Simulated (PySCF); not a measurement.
How long does PBE0 take for C6H11P?

C6H11P (SMILES C#CP(C)C(C)C) has 18 atoms, and is taken here as neutral and with spin multiplicity 1. An NMR calculation at the PBE0/pcSseg-1 level (181 basis functions) needed 69 s in PySCF, on 1 thread of an Intel Xeon at 2.5 GHz. Every run below took under five minutes.

Neighbour distances: C–P 1.77 to 1.89 Å, C–C 1.20 to 1.53 Å, C–H 1.05 to 1.10 Å. NMR calculations with field gradients, computed with PySCF 2.14.0 (with in-house routines). Settings: density fitting. Each run used 1 thread of an Intel Xeon at 2.5 GHz.

Method  Basis                         Mean C shielding (ppm)  Mean H shielding (ppm)  HOMO–LUMO gap (eV)  Wall time
PBE0    pcSseg-1 (181 functions)      138.1                   30.31                   6.94                69 s
ωB97X   ANO-RCC-VDZP (157 functions)  146.6                   30.45                   10.88               2.6 min

No cost ratio is given, since the runs differ in settings.

Times are wall-clock times, each measured once on a shared host, where other jobs can slow it. Results belong to these settings; their convergence is not shown here.
